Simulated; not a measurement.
# How long does r²SCAN take for C3H2LiNa?

C3H2LiNa has 7 atoms, and is taken here as neutral and with spin multiplicity 1. A run at the r²SCAN-D4/def2-SVP level (76 basis functions) needed 2.2 s, on 2 threads of an Intel Xeon at 2.5 GHz (Skylake/Cascade Lake). Every run below took under ten seconds.

Neighbour distances: Na–C 2.24 to 2.69 Å, C–C 1.30 to 1.32 Å, Li–C 1.88 to 2.23 Å, C–H 1.09 Å. Single points, computed with an electronic-structure code. Each one ran with 2 threads of an Intel Xeon at 2.5 GHz (Skylake/Cascade Lake).

| Method | Basis | Energy (hartree) | Wall time | Notes |
| --- | --- | --- | --- | --- |
| r²SCAN-D4 | def2-SVP (76 functions) | −284.97873 | 2.2 s | no search from other starts |
| HF | STO-3G (31 functions) | −280.40627 | 0.32 s |  |

No ratio is drawn from the two times, since the runs differ in settings.

The r²SCAN-D4/def2-SVP run was launched with `dft run input.yaml --threads 2 --pin off --max-ram 4350MiB --events-out events.jsonl --progress --plain --runs-dir runs`.

Times are wall-clock times, each measured once on a shared host, where other jobs can slow it. The times of the program are those of a development build of December 2026. Unless noted, its times include a search for a lower state from other starts. The results hold for the settings shown, and need not be converged.
